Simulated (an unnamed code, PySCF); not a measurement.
# CH12N2Si3: results and run times by method

CH12N2Si3 (SMILES CN[SiH2]N([SiH3])[SiH3]) has 18 atoms, and is taken here as neutral and with spin multiplicity 1. An NMR calculation at the PBE0/pcSseg-1 level (183 basis functions) needed 43 s in PySCF, on 1 thread of an Arm Neoverse N1.

Neighbour distances include: Si–N 1.71 to 1.74 Å, C–N 1.44 Å, Si–H 1.46 to 1.47 Å, N–H 1.01 Å. NMR calculations with field gradients, run with PySCF 2.14.0 (with in-house routines). Settings: pcSseg-1 (183 functions); density fitting.
- HCTH407 (also a triplet excitation): 39 s on 1 thread of an Arm Neoverse V1; mean C shielding 153.8 ppm, mean H shielding 27.73 ppm, HOMO–LUMO gap 4.82 eV
- PBE0: 43 s on 1 thread of an Arm Neoverse N1; mean C shielding 158.0 ppm, mean H shielding 27.80 ppm, HOMO–LUMO gap 6.91 eV

No cost ratio is given, since the runs differ in hardware and settings.

Another geometry was used too. Neighbour distances include: Si–N 1.72 to 1.75 Å, C–N 1.44 Å, Si–H 1.46 to 1.47 Å, N–H 1.01 Å. Single point, run with the unnamed code. Settings: def2-SVP (156 functions); no search from other starts. r²SCAN-D4 result: energy −1022.81517 hartree.

The r²SCAN-D4/def2-SVP run was launched with `dft run input.yaml --threads 4 --pin off --max-ram 7830MiB --events-out events.jsonl --progress --plain --runs-dir runs`.

Each time is the wall time of a single run on a shared host, where other jobs can slow it. The unnamed code was a development build of December 2026. Results belong to these settings; their convergence is not shown here.
